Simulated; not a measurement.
# The cost of calculations on Ta18

The system is a slab of composition Ta18. A run at the r²SCAN level (18 atoms, 8×8×1 k mesh) needed 4.3 min, on 8 threads of an Intel Xeon Platinum 8259CL (Cascade Lake).

Cell: 18 atoms, edges of 5.399, 8.247 and 24.609 Å, angles of 90°, 90° and 109.1°. Single point with forces and fields on a grid, computed with an electronic-structure code. Settings: plane waves to 420 eV with PAW (an earlier set); an 8×8×1 k mesh; no spin polarisation. PBEsol-D3(BJ) took 1.9 min on 8 threads of an Intel Xeon Platinum 8259CL (Cascade Lake). Result: no gap, largest force 1.427 eV/Å.

The forces show that the atoms are well away from equilibrium.

Another structure of this composition: 18 atoms, edges of 5.510, 8.417 and 24.714 Å, angles of 90°, 90° and 109.1°. Single point with forces and fields on a grid, run with an electronic-structure code. Settings: plane waves to 500 eV with PAW (an earlier set); an 8×8×1 k mesh; no spin polarisation. r²SCAN took 4.3 min on 8 threads of an Intel Xeon Platinum 8259CL (Cascade Lake). Result: no gap, largest force 1.341 eV/Å.

The forces show that the atoms are well away from equilibrium.

The r²SCAN run was launched with `dft run input.yaml --threads 8 --pin off --max-ram 24576MiB --backend cpu --events-out ev --progress --plain --runs-dir out`.

Times are wall-clock times, each measured once on a shared host, where other jobs can slow it. The times of the program are those of a development build of December 2026. Results belong to these settings; their convergence is not shown here.
